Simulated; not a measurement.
# Timings for C2H9BS: PBE, PBE0 and more

C2H9BS has 13 atoms, and is taken here as neutral and with spin multiplicity 3, which need not be its ground state. A run at the PBE0-D4/def2-TZVP level (184 basis functions) needed 4.7 s, on 4 threads of an Arm Neoverse V2. Every run below took under ten seconds.

Neighbour distances: C–S 1.81 Å, B–S 1.95 Å, C–H 1.10 Å, B–H 1.22 Å. Single points, computed with an electronic-structure code. Settings: def2-TZVP (184 functions); unrestricted; no search from other starts. Hardware for each run: 4 threads of an Arm Neoverse V2.
- PBE-D4 (started from an earlier run): 3.1 s; energy −504.16111 hartree
- r²SCAN-D4 (started from an earlier run): 7.0 s; energy −504.39053 hartree
- PBE0-D4: 4.7 s; energy −504.21065 hartree

No ratio to PBE-D4 is drawn for r²SCAN-D4 or PBE0-D4, because of different settings or a start from an earlier run.

The PBE0-D4 run was launched with `dft run in.yaml --threads 4 --pin off --events-out ev --progress --plain --max-ram 3916MiB`.

Each time is the wall time of a single run on a shared host, where other jobs can slow it. The program was a development build of December 2026, and later builds may differ in speed. The results hold for the settings shown, and need not be converged.
